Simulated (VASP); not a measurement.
# What PBE and r²SCAN cost for Ga3B2As

The system is a crystal of composition Ga3B2As. A run at the r²SCAN level (6 atoms, 8×8×8 k mesh) took 33 min in VASP, with 1 MPI rank on an AMD EPYC (Zen 4).

Cell: 6 atoms, space group C2/m, edges of 4.884, 4.884 and 5.243 Å, angles of 107.3°, 107.3° and 107.6°, 17.17 Å³ per atom. Single points with forces and stress, computed with VASP 6.6.1. Settings: an 8×8×8 k mesh; no spin polarisation.

| Method | Basis | Gap (eV) | Pressure (GPa) | Largest force (eV/Å) | Wall time | Hardware |
| --- | --- | --- | --- | --- | --- | --- |
| PBE | PAW (As, B, Ga_d), 500 eV | none | 0.1 | 0.002 | 4.5 min | 1 MPI rank, Intel Xeon |
| r²SCAN | PAW (As, B, Ga_d), 550 eV | none | −1.8 | 0.163 | 33 min | 1 MPI rank, AMD EPYC (Zen 4) |

No cost ratio is given, since the runs differ in hardware and settings. The time of r²SCAN includes a first step with PBE, which took 7.6 min.

Each step of the r²SCAN run was launched with `mpirun -np 1 vasp_std > vasp.out`.

Times are wall-clock times, each measured once on a shared host, where other jobs can slow it. Results belong to these settings; their convergence is not shown here.
